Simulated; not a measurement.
# How long does CCSD(T) take for CH9BGeSi?

CH9BGeSi (SMILES C[BH][GeH2][SiH3]) has 13 atoms, and is taken here as neutral and with spin multiplicity 1. A run at the CCSD(T)/def2-TZVPP level (278 basis functions) took 4.5 min, on 4 threads of an Arm Neoverse V1.

Neighbour distances include: Ge–Si 2.39 Å, B–Ge 2.05 Å, B–C 1.55 Å, Ge–H 1.54 Å. Single points, run with an electronic-structure code. Hardware for each run: 4 threads of an Arm Neoverse V1.

| Method | Basis | Energy (hartree) | Correlation energy (hartree) | HOMO–LUMO gap (eV) | Dipole (D) | Wall time | Notes |
| --- | --- | --- | --- | --- | --- | --- | --- |
| PBE-D4 | def2-TZVPP (278 functions) | −2434.30015 | – | 3.70 | 1.22 | 3.2 s | also forces |
| r²SCAN-D4 | def2-TZVPP (278 functions) | −2434.79466 | – | 4.25 | 1.23 | 6.0 s | also forces |
| PBE0-D4 | def2-TZVPP (278 functions) | −2434.40608 | – | 5.71 | – | 4.1 s |  |
| ωB97M-V | def2-TZVPP (278 functions) | −2434.67394 | – | 9.64 | 1.26 | 16 s | also forces |
| ωB97X-V | def2-TZVPP (278 functions) | −2434.62397 | – | 10.06 | – | 11 s |  |
| B2PLYP | def2-TZVPP (278 functions) | −2434.30897 | – | – | – | 7.5 s | 16 frozen orbitals |
| MP2 | def2-QZVPP (543 functions) | −2433.12359 | −0.96346 | – | – | 36 s | 16 frozen orbitals |
| CCSD(T) | def2-TZVPP (278 functions) | −2432.86517 | −0.75887 | – | – | 4.5 min | 16 frozen orbitals |

With matching settings and hardware, r²SCAN-D4/def2-TZVPP took about 1.9 times as long as PBE-D4/def2-TZVPP, and ωB97M-V/def2-TZVPP about 4.9 times. No ratio to PBE-D4/def2-TZVPP is drawn for the other higher levels, since the runs differ in settings.

The CCSD(T)/def2-TZVPP run was launched with `dft run in.yaml --threads 4 --pin off --events-out ev --progress --plain --max-ram 10444MiB`.

Times are wall-clock times, each measured once on a host shared with other jobs, which makes it rough. The times of the program are those of a development build of December 2026. Unless noted, its times include a search for a lower state from other starts. The results hold for the settings shown, and need not be converged.
